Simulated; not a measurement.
# The cost of calculations on C6H5ClO2

C6H5ClO2 (SMILES O=CC=C1CC(Cl)=C1O) has 14 atoms, and is taken here as neutral and with spin multiplicity 1. A run at the CCSD(T)/def2-SVP level (155 basis functions) finished in 2.6 min, on 2 threads of an Intel Xeon at 2.5 GHz (Skylake/Cascade Lake). Every run below took under five minutes.

Neighbour distances include: C–Cl 1.71 Å, C–O 1.23 to 1.32 Å, C–C 1.36 to 1.54 Å, O–H 1.00 Å. Single points, computed with an electronic-structure code. Each run used 2 threads of an Intel Xeon at 2.5 GHz (Skylake/Cascade Lake).
- MP2 (def2-TZVPP, 360 functions; 13 frozen orbitals): 58 s; energy −841.02486 hartree, correlation energy −1.59753 hartree
- CCSD(T) (def2-SVP, 155 functions; 13 frozen orbitals): 2.6 min; energy −840.20912 hartree, correlation energy −1.37931 hartree

No cost ratio is given, since the runs differ in settings.

Another geometry was used too. Neighbour distances include: C–Cl 1.70 Å, C–O 1.21 to 1.34 Å, C–C 1.34 to 1.52 Å, O–H 0.97 Å. Single point, computed with an electronic-structure code. Settings: def2-SVP (155 functions); no search from other starts. r²SCAN-D4 took 6.6 s on 2 threads of an Intel Xeon at 2.5 GHz (Skylake/Cascade Lake). Result: energy −841.55544 hartree, HOMO–LUMO gap 3.06 eV.

The CCSD(T)/def2-SVP run was launched with `dft run input.yaml --threads 2 --pin off --max-ram 5220MiB --events-out events.jsonl --progress --plain --runs-dir runs`.

Times are wall-clock times, each measured once on a host shared with other jobs, which makes it rough. The program was a development build of December 2026, and later builds may differ in speed. Unless noted, its times include a search for a lower state from other starts. Results belong to these settings; their convergence is not shown here.
